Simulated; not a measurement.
# How long does r²SCAN take for GeSi30C32?

The system is a supercell of composition GeSi30C32. A run at the r²SCAN level (63 atoms, 1×1×1 shifted k mesh) took 52 s, on 7 threads of an Arm Neoverse V2. Every run below took under a minute.

Cell: 63 atoms, edges of 8.714 Å, angles of 90°, 10.50 Å³ per atom. Single points with forces, populations and analysis of states, run with an electronic-structure code. Settings: plane waves to 500 eV with PAW; a 1×1×1 shifted k mesh; spin-polarised; symmetry off.

| Method | Gap (eV) | Largest force (eV/Å) | Net moment (μB) | Wall time | Hardware |
| --- | --- | --- | --- | --- | --- |
| r²SCAN | 0.96 | 0.219 | 2.00 | 52 s | 7 threads, Arm Neoverse V2 |
| r²SCAN | 0.96 | 0.219 | 2.00 | 4.4 s | 1 × NVIDIA GB200 + 8 threads, Arm Neoverse V2 |

No ratio is drawn from the two times, since the runs differ in hardware and settings.

Starting cell: 63 atoms, edges of 8.714 Å, angles of 90°, 10.50 Å³ per atom. Its atoms' positions may differ from those above. Relaxation of the atoms, run with an electronic-structure code. Further output: populations. Settings: plane waves to 420 eV with PAW; a 1×1×1 shifted k mesh; no spin polarisation; symmetry off. PBEsol took 22 s on 7 threads of an Arm Neoverse V2. Result: gap 0.10 eV.

The r²SCAN (CPU) run was launched with `dft run in.yaml --threads 7 --pin off --max-ram 13300MiB --runs-dir r --events-out ev --progress --plain`.

Times are wall-clock times, each measured once on a host shared with other jobs, which makes it rough. Other jobs may have used the GPU too. The times of the program are those of a development build of December 2026. With spin, its times can include a search for a lower state. Gaps lie between the cell's highest filled and lowest empty level on the k mesh. The 1×1×1 mesh is coarse, and a denser one would cost more. Some runs may not have reached the lowest state. The results hold for the settings shown, and need not be converged.
